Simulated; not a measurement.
# Ga5 at 9 levels of theory: results, times and hardware

Ga5 has 5 atoms, and is taken here with a charge of −1 and with spin multiplicity 1. A run at the RPA@PBE/def2-TZVPD level (270 basis functions) needed 21 s, on 4 threads of an Arm Neoverse N1, building on an earlier run. Every run below took under a minute.

Neighbour distances: Ga–Ga 2.43 to 2.76 Å. Single points, run with an electronic-structure code. Settings: no search from other starts. Each one ran with 4 threads of an Arm Neoverse N1.

| Method | Basis | Energy (hartree) | Correlation energy (hartree) | HOMO–LUMO gap (eV) | Wall time | Notes |
| --- | --- | --- | --- | --- | --- | --- |
| PBE-D4 | def2-TZVPD (270 functions) | −9622.97059 | – | 0.85 | 11 s | started from an earlier run; also forces |
| revPBE-D4 | def2-TZVPD (270 functions) | −9623.71985 | – | 0.87 | 9.5 s | started from an earlier run |
| r²SCAN-D4 | def2-TZVPD (270 functions) | −9624.34216 | – | 1.01 | 21 s | started from an earlier run |
| HF | 6-31G (135 functions) | −9614.61544 | – | 5.14 | 6.0 s |  |
| B3LYP-D4 | 6-31G (135 functions) | −9622.90838 | – | 1.70 | 6.5 s |  |
| PBE0-D4 | def2-TZVPD (270 functions) | −9623.13309 | – | 1.96 | 27 s | started from an earlier run |
| r²SCANh-D4 | def2-TZVPD (270 functions) | −9624.28251 | – | 1.43 | 36 s | started from an earlier run |
| MP2 | def2-TZVPD (270 functions) | −9617.43243 | −1.17030 | – | 36 s | 45 frozen orbitals; started from an earlier run |
| RPA@PBE | def2-TZVPD (270 functions) | −9617.81182 | −1.67394 | – | 21 s | 45 frozen orbitals; started from an earlier run |

With matching settings and hardware, B3LYP-D4/6-31G took about 1.1 times as long as HF/6-31G. No ratio to HF/6-31G is drawn for the other higher levels, since the runs differ in settings.

The RPA@PBE/def2-TZVPD run was launched with `dft run in.yaml --threads 4 --pin off --events-out ev --progress --plain --max-ram 4787MiB`.

Times are wall-clock times, each measured once on a host shared with other jobs, which makes it rough. The times of the program are those of a development build of December 2026. Results belong to these settings; their convergence is not shown here.
